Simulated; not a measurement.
# C39H18N2S12 at 3 levels of theory: results, times and hardware

C39H18N2S12 has 71 atoms, and is taken here with a charge of −1 and with spin multiplicity 2. A run at the B3LYP-D4/def2-SVP level (880 basis functions) finished in 22 s, on one NVIDIA H100 GPU and 4 threads of an AMD EPYC 7R13 (Zen 3), building on an earlier run. Every run below took under a minute.

Neighbour distances: C–S 1.74 to 1.78 Å, C–N 1.18 to 1.45 Å, C–C 1.40 to 1.44 Å, C–H 1.09 to 1.12 Å. Single points, computed with an electronic-structure code. Settings: def2-SVP (880 functions); unrestricted; no search from other starts; density fitting.

| Method | Energy (hartree) | Wall time | Hardware | Notes |
| --- | --- | --- | --- | --- |
| PBE-D4 | −6378.39179 | 12 s | 1 × NVIDIA H100 + 4 threads, AMD EPYC 7R13 (Zen 3) | started from an earlier run |
| B3LYP-D4 | −6382.55258 | 22 s | 1 × NVIDIA H100 + 4 threads, AMD EPYC 7R13 (Zen 3) | started from an earlier run |
| PBE0-D4 | −6378.81818 | 26 s | 1 × NVIDIA H100 + 5 threads, AMD EPYC 7R13 (Zen 3) |  |

No ratio to PBE-D4 is drawn for B3LYP-D4 or PBE0-D4, because of different hardware or settings or a start from an earlier run.

The B3LYP-D4 run was launched with `dft run in.yaml --threads 4 --pin off --events-out ev --progress --plain --max-ram 66560MiB --backend cuda --devices 0, --max-vram 37GiB`.

Times are wall-clock times, each measured once on a shared host, where other jobs can slow it. Other jobs may have used the GPU too. The times of the program are those of a development build of December 2026. Results belong to these settings; their convergence is not shown here.
